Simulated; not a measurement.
# C2H6O2SW: results and run times by method

C2H6O2SW (SMILES C[O][W]([CH3])(=[O])=[S]) has 12 atoms, and is taken here as neutral and with spin multiplicity 3, which need not be its ground state. A run at the CCSD(T)/def2-SVP level (136 basis functions) took 5.8 min, on 2 threads of an Arm Neoverse V2. Every run below took under ten minutes.

Neighbour distances include: W–S 2.36 Å, W–O 1.70 to 1.89 Å, W–C 2.11 Å, C–O 1.40 Å. Single points, computed with an electronic-structure code. Settings: unrestricted; core potential. Each run used 2 threads of an Arm Neoverse V2.
- MP2 (def2-TZVPP, 306 functions; 9 frozen orbitals): 1.7 min; energy −694.50195 hartree, correlation energy −1.44796 hartree
- CCSD(T) (def2-SVP, 136 functions; 9 frozen orbitals): 5.8 min; energy −693.78231 hartree, correlation energy −1.17130 hartree

No ratio is drawn from the two times, since the runs differ in settings.

Another geometry was used too. Neighbour distances include: W–S 2.14 Å, W–O 1.70 to 1.85 Å, W–C 2.10 Å, C–O 1.40 Å. Single point, computed with an electronic-structure code. Settings: def2-SVPD (196 functions); unrestricted; core potential. PBE0 took 33 s on 2 threads of an Arm Neoverse V2. Result: energy −694.89078 hartree.

The CCSD(T)/def2-SVP run was launched with `dft run input.yaml --threads 2 --pin off --max-ram 6090MiB --events-out events.jsonl --progress --plain --runs-dir runs`.

Each time is the wall time of a single run on a host shared with other jobs, which makes it rough. The times of the program are those of a development build of December 2026. Unless noted, its times include a search for a lower state from other starts. Results belong to these settings; their convergence is not shown here.
